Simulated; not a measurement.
The cost of calculations on BN2H6

BN2H6 (SMILES NB[NH3+]) has 9 atoms, and is taken here with a charge of +1 and with spin multiplicity 1. A run at the CCSD(T)/def2-TZVP level (129 basis functions) took 13 s, on 1 thread of an Arm Neoverse V2.

Neighbour distances: B–N 1.36 to 1.56 Å, N–H 1.02 to 1.03 Å, B–H 1.20 Å. Single points, run with an electronic-structure code. Hardware for each run: 1 thread of an Arm Neoverse V2.

Method   Basis                       Energy (hartree)  Correlation energy (hartree)  HOMO–LUMO gap (eV)  Wall time  Notes
PBE0     def2-TZVPD (165 functions)  −137.67617        –                             9.06                3.9 s      also forces
CCSD(T)  def2-TZVP (129 functions)   −137.54499        −0.56428                      –                   13 s       3 frozen orbitals

No cost ratio is given, since the runs differ in settings.

Another geometry was used too. Neighbour distances: B–N 1.35 to 1.55 Å, N–H 1.01 to 1.02 Å, B–H 1.16 Å. Single point, run with an electronic-structure code. Settings: def2-SVP (72 functions); no search from other starts. r²SCAN-D4 took 1.2 s on 1 thread of an Arm Neoverse V2. Result: energy −137.60267 hartree.

The CCSD(T)/def2-TZVP run was launched with:
    dft run input.yaml --threads 1 --pin off --max-ram 2610MiB --events-out events.jsonl --progress --plain --runs-dir runs

Times are wall-clock times, each measured once on a shared host, where other jobs can slow it. The program was a development build of December 2026, and later builds may differ in speed. Unless noted, its times include a search for a lower state from other starts. Results belong to these settings; their convergence is not shown here.
